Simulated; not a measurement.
# How long does r²SCAN take for GeNHS?

GeNHS (SMILES [N]1=[Ge]=[SH]1) has 4 atoms, and is taken here as neutral and with spin multiplicity 1. A run at the r²SCAN-D4/def2-SVP level (69 basis functions) finished in 1.2 s, on 2 threads of an Arm Neoverse V1. Every run below took under ten seconds.

Neighbour distances: Ge–S 2.36 Å, Ge–N 1.75 Å, N–S 1.72 Å, S–H 1.36 Å. Single points, run with an electronic-structure code. Each run used 2 threads of an Arm Neoverse V1.
- r²SCAN-D4 (def2-SVP, 69 functions; no search from other starts): 1.2 s; energy −2529.99693 hartree
- HF (STO-3G, 33 functions): 0.16 s; energy −2499.14934 hartree

No cost ratio is given, since the runs differ in settings.

The r²SCAN-D4/def2-SVP run was launched with `dft run input.yaml --threads 2 --pin off --max-ram 4350MiB --events-out events.jsonl --progress --plain --runs-dir runs`.

Times are wall-clock times, each measured once on a host shared with other jobs, which makes it rough. The times of the program are those of a development build of December 2026. Unless noted, its times include a search for a lower state from other starts. Results belong to these settings; their convergence is not shown here.
